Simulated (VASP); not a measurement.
# How long does r²SCAN take for Pb12TeS11?

The system is a supercell of composition Pb12TeS11. A run at the r²SCAN level (24 atoms, 3×3×2 k mesh) finished in 11 min in VASP, with 4 MPI ranks on an Intel Xeon Platinum 8488C (Sapphire Rapids).

Cell: 24 atoms, edges of 8.651, 11.983 and 8.559 Å, angles of 90°, 90° and 133.8°, 26.66 Å³ per atom. Single points with forces and stress, run with VASP 6.6.1. Settings: a 3×3×2 k mesh; no spin polarisation.

| Method | Basis | Gap (eV) | Pressure (GPa) | Largest force (eV/Å) | Wall time | Hardware | Notes |
| --- | --- | --- | --- | --- | --- | --- | --- |
| PBE | PAW (Pb_d, S, Te), 400 eV | 1.04 | 1.8 | 0.021 | 11 min | 1 MPI rank, Intel Xeon |  |
| r²SCAN | PAW (Pb_d, S, Te), 440 eV | 1.28 | 0.9 | 0.199 | 11 min | 4 MPI ranks, Intel Xeon Platinum 8488C (Sapphire Rapids) | also field gradients |

No ratio is drawn from the two times, since the runs differ in hardware and settings. The time of r²SCAN includes a first step with PBE, which took 3.4 min.

Each step of the r²SCAN run was launched with `mpirun -np 4 vasp_std > vasp.out`.

Times are wall-clock times, each measured once on a shared host, where other jobs can slow it. Gaps lie between the cell's highest filled and lowest empty level on the k mesh. The results hold for the settings shown, and need not be converged.
